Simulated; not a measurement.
# C2H3FTe: results and run times by method

C2H3FTe (SMILES FC1C[Te]1) has 7 atoms, and is taken here as neutral and with spin multiplicity 3, which need not be its ground state. A run at the B3LYP/def2-TZVPD level (200 basis functions) finished in 19 s, on 2 threads of an Arm Neoverse V1. Every run below took under ten minutes.

Neighbour distances: C–Te 2.18 Å, C–F 1.35 Å, C–C 1.45 Å, C–H 1.08 Å. Single points, computed with an electronic-structure code. Settings: unrestricted. Each one ran with 2 threads of an Arm Neoverse V1.
- B3LYP (def2-TZVPD, 200 functions; core potential): 19 s; energy −445.90303 hartree
- HSE06 (ANO-RCC-VTZP, 200 functions; also forces): 6.7 min; energy −6971.14771 hartree, dipole 1.40 D

No ratio is drawn from the two times, since the runs differ in settings.

The B3LYP/def2-TZVPD run was launched with `dft run in.yaml --threads 2 --pin off --events-out ev --progress --plain --max-ram 4352MiB`.

Each time is the wall time of a single run on a host shared with other jobs, which makes it rough. The times of the program are those of a development build of December 2026. Unless noted, its times include a search for a lower state from other starts. The results hold for the settings shown, and need not be converged.
